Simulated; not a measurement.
# What HF and r²SCAN cost for C2H2AlN

C2H2AlN (SMILES C#C[N-][AlH+]) has 6 atoms, and is taken here as neutral and with spin multiplicity 1. A run at the r²SCAN-D4/def2-SVP level (70 basis functions) took 0.97 s, on 2 threads of an Arm Neoverse V1.

Neighbour distances include: Al–N 1.72 Å, C–N 1.31 Å, C–C 1.21 Å, Al–H 1.57 Å. Single points, computed with an electronic-structure code. Each run used 2 threads of an Arm Neoverse V1.

| Method | Basis | Energy (hartree) | Wall time | Notes |
| --- | --- | --- | --- | --- |
| r²SCAN-D4 | def2-SVP (70 functions) | −374.18534 | 0.97 s | no search from other starts |
| HF | STO-3G (26 functions) | −368.53215 | 0.10 s |  |

No ratio is drawn from the two times, since the runs differ in settings.

The r²SCAN-D4/def2-SVP run was launched with `dft run input.yaml --threads 2 --pin off --max-ram 4350MiB --events-out events.jsonl --progress --plain --runs-dir runs`.

Times are wall-clock times, each measured once on a shared host, where other jobs can slow it. The program was a development build of December 2026, and later builds may differ in speed. Unless noted, its times include a search for a lower state from other starts. Results belong to these settings; their convergence is not shown here.
